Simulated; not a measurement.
What PBE and CCSD(T) cost for CClO2

CClO2 (SMILES O=C=O.[Cl-]) has 4 atoms, and is taken here with a charge of −1 and with spin multiplicity 1. A run at the CCSD(T)/def2-TZVPPD level (168 basis functions) took 10 s, on 2 threads of an Intel Xeon 6975P-C (Granite Rapids).

Neighbour distances: C–O 1.16 Å. No bond of normal length joins Cl and CO2, which come within 2.76 Å. Single points, computed with an electronic-structure code. Each run used 2 threads of an Intel Xeon 6975P-C (Granite Rapids).

Method     Basis                        Energy (hartree)  Correlation energy (hartree)  HOMO–LUMO gap (eV)  Wall time  Notes
PBE-D4     def2-TZVPPD (168 functions)  −648.58844        –                             –                   1.4 s
revPBE-D4  def2-TZVPPD (168 functions)  −648.84031        –                             –                   1.1 s
B97M-V     def2-TZVPPD (168 functions)  −648.80258        –                             –                   2.7 s
r²SCAN-D4  def2-TZVPPD (168 functions)  −648.84451        –                             –                   1.9 s
HF         STO-3G (24 functions)        −639.56220        –                             –                   0.10 s
B3LYP-D4   def2-TZVPPD (168 functions)  −648.98790        –                             –                   1.5 s
HSE06-D4   def2-TZVPPD (168 functions)  −648.59408        –                             –                   1.6 s
PBE0-D4    def2-TZVPPD (168 functions)  −648.61029        –                             5.06                1.2 s
B2PLYP     def2-TZVPPD (168 functions)  −648.71666        –                             –                   2.7 s      8 frozen orbitals
MP2        def2-QZVPPD (274 functions)  −648.18110        −0.87478                      –                   6.0 s      8 frozen orbitals
CCSD(T)    def2-TZVPPD (168 functions)  −648.14115        −0.85444                      –                   10 s       8 frozen orbitals

With matching settings and hardware, PBE0-D4/def2-TZVPPD took about as long as PBE-D4/def2-TZVPPD, B2PLYP/def2-TZVPPD about 2.0 times as long and CCSD(T)/def2-TZVPPD about 7.4 times as long. No ratio to PBE-D4/def2-TZVPPD is drawn for MP2/def2-QZVPPD, since the runs differ in settings.

The CCSD(T)/def2-TZVPPD run was launched with:
    dft run in.yaml --threads 2 --pin off --events-out ev --progress --plain --max-ram 5222MiB

Each time is the wall time of a single run on a shared host, where other jobs can slow it. The times of the program are those of a development build of December 2026. Unless noted, its times include a search for a lower state from other starts. The results hold for the settings shown, and need not be converged.
